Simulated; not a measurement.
# C4H6OSi at 3 levels of theory: results, times and hardware

C4H6OSi (SMILES C#CC([SiH3])C=O) has 12 atoms, and is taken here as neutral and with spin multiplicity 1. A run at the CCSD(T)/def2-SVP level (118 basis functions) finished in 6.3 s, on 2 threads of an Intel Xeon 6975P-C (Granite Rapids). Every run below took under ten seconds.

Neighbour distances include: Si–C 1.94 Å, C–O 1.20 Å, C–C 1.21 to 1.52 Å, Si–H 1.49 Å. Single points, computed with an electronic-structure code. Each one ran with 2 threads of an Intel Xeon 6975P-C (Granite Rapids).

| Method | Basis | Energy (hartree) | Correlation energy (hartree) | Wall time | Notes |
| --- | --- | --- | --- | --- | --- |
| MP2 | def2-TZVPP (281 functions) | −519.75912 | −0.97858 | 5.7 s | 10 frozen orbitals |
| CCSD(T) | def2-SVP (118 functions) | −519.29156 | −0.87820 | 6.3 s | 10 frozen orbitals |

No ratio is drawn from the two times, since the runs differ in settings.

Another geometry was used too. Neighbour distances include: Si–C 1.94 Å, C–O 1.20 Å, C–C 1.20 to 1.48 Å, Si–H 1.46 Å. Single point, computed with an electronic-structure code. Settings: def2-SVP (118 functions); no search from other starts. r²SCAN-D4 took 1.1 s on 2 threads of an Intel Xeon 6975P-C (Granite Rapids). Result: energy −520.23127 hartree, HOMO–LUMO gap 4.40 eV.

The CCSD(T)/def2-SVP run was launched with `dft run input.yaml --threads 2 --pin off --max-ram 5220MiB --events-out events.jsonl --progress --plain --runs-dir runs`.

Times are wall-clock times, each measured once on a host shared with other jobs, which makes it rough. The times of the program are those of a development build of December 2026. Unless noted, its times include a search for a lower state from other starts. The results hold for the settings shown, and need not be converged.
